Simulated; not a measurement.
# How long does CCSD(T) take for C2H6InS?

C2H6InS (SMILES C[S][In][CH3]) has 10 atoms, and is taken here as neutral and with spin multiplicity 2. A run at the CCSD(T)/def2-TZVPP level (238 basis functions) finished in 13 s, on one NVIDIA H100 GPU and 2 threads of an AMD EPYC 7R13 (Zen 3).

Neighbour distances: In–S 2.43 Å, In–C 2.20 Å, C–S 1.82 Å, C–H 1.09 Å. Single points, computed with an electronic-structure code. Settings: unrestricted; core potential.

| Method | Basis | Energy (hartree) | Correlation energy (hartree) | Dipole (D) | Wall time | Hardware | Notes |
| --- | --- | --- | --- | --- | --- | --- | --- |
| PBE-D4 | def2-TZVPP (238 functions) | −667.91941 | – | 2.09 | 11 s | 2 threads, AMD EPYC 7R13 (Zen 3) | also forces |
| r²SCAN-D4 | def2-TZVPP (238 functions) | −668.19163 | – | 2.20 | 13 s | 2 threads, AMD EPYC 7R13 (Zen 3) | also forces |
| B3LYP-D4 | def2-TZVPP (238 functions) | −668.30138 | – | 2.12 | 14 s | 2 threads, AMD EPYC 7R13 (Zen 3) | also forces |
| PBE0-D4 | def2-TZVPP (238 functions) | −667.96320 | – | – | 11 s | 2 threads, AMD EPYC 7R13 (Zen 3) |  |
| ωB97M-V | def2-TZVPP (238 functions) | −668.06537 | – | 2.15 | 40 s | 2 threads, AMD EPYC 7R13 (Zen 3) | also forces |
| B2PLYP | def2-TZVPP (238 functions) | −667.77393 | – | – | 20 s | 2 threads, AMD EPYC 7R13 (Zen 3) | 11 frozen orbitals |
| MP2 | def2-QZVPP (446 functions) | −667.06491 | −1.02762 | – | 13 s | 1 × NVIDIA H100 + 2 threads, AMD EPYC 7R13 (Zen 3) | 11 frozen orbitals |
| CCSD(T) | def2-TZVPP (238 functions) | −666.89322 | −0.87218 | – | 13 s | 1 × NVIDIA H100 + 2 threads, AMD EPYC 7R13 (Zen 3) | 11 frozen orbitals |

No ratio to PBE-D4/def2-TZVPP is drawn for the higher levels, because of different hardware or settings or searches for a lower state. A busy host probably lengthened the run of MP2/def2-QZVPP.

Neighbour distances at the start: In–S 2.49 Å, In–C 2.25 Å, C–S 1.84 Å, C–H 1.11 Å. Geometry optimisation, computed with an electronic-structure code. Settings: def2-TZVP (185 functions); unrestricted; core potential. PBE0-D4 took 32 s on one NVIDIA H100 GPU and 2 threads of an AMD EPYC 7R13 (Zen 3). Result: energy −667.96104 hartree, dipole 2.20 D.

A busy host probably lengthened the run of PBE0-D4.

The CCSD(T)/def2-TZVPP run was launched with `dft run in.yaml --threads 2 --pin off --events-out ev --progress --plain --max-ram 32768MiB --backend cuda --devices 0, --max-vram 18GiB`.

Times are wall-clock times, each measured once on a host shared with other jobs, which makes it rough. Other jobs may have used the GPU too. The program was a development build of December 2026, and later builds may differ in speed. Unless noted, its times include a search for a lower state from other starts. The results hold for the settings shown, and need not be converged.
